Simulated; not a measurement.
# CrAl11P12: results and run times by method

The system is a supercell of composition CrAl11P12 with a charge of +1 per cell. A run at the HSE06 level (24 atoms, 1×1×1 shifted k mesh) took 11 s, on one NVIDIA H100 GPU and 4 threads of an AMD EPYC 7R13 (Zen 3). Every run below took under a minute.

Cell: 24 atoms, edges of 7.736, 7.736 and 11.604 Å, angles of 60°, 20.46 Å³ per atom. Single point with forces, populations and analysis of states, computed with an electronic-structure code. Settings: plane waves to 420 eV with PAW; a 1×1×1 shifted k mesh; spin-polarised; symmetry off. HSE06 took 11 s on one NVIDIA H100 GPU and 4 threads of an AMD EPYC 7R13 (Zen 3). Result: largest force 0.600 eV/Å.

At one k point in this cell, the results of HSE06 may be off. The forces show that the atoms are well away from equilibrium.

Starting cell: 24 atoms, edges of 7.736, 7.736 and 11.604 Å, angles of 60°, 20.46 Å³ per atom. Its atoms' positions may differ from those above. Relaxation of the atoms, run with an electronic-structure code. Further output: populations. Settings: plane waves to 420 eV with PAW; a 1×1×1 shifted k mesh; spin-polarised; symmetry off. PBEsol took 6.3 s on one NVIDIA H100 GPU and 4 threads of an AMD EPYC 7R13 (Zen 3). Result: gap 0.91 eV, net moment 2.00 μB.

The HSE06 run was launched with `dft run in.yaml --threads 4 --pin off --max-ram 42750MiB --runs-dir r --events-out ev --progress --plain --backend cuda --devices 0, --max-vram 37GiB`.

Each time is the wall time of a single run on a shared host, where other jobs can slow it. Other jobs may have used the GPU too. The program was a development build of December 2026, and later builds may differ in speed. With spin, its times can include a search for a lower state. Gaps lie between the cell's highest filled and lowest empty level on the k mesh. The 1×1×1 mesh is coarse, and a denser one would cost more. Results belong to these settings; their convergence is not shown here.
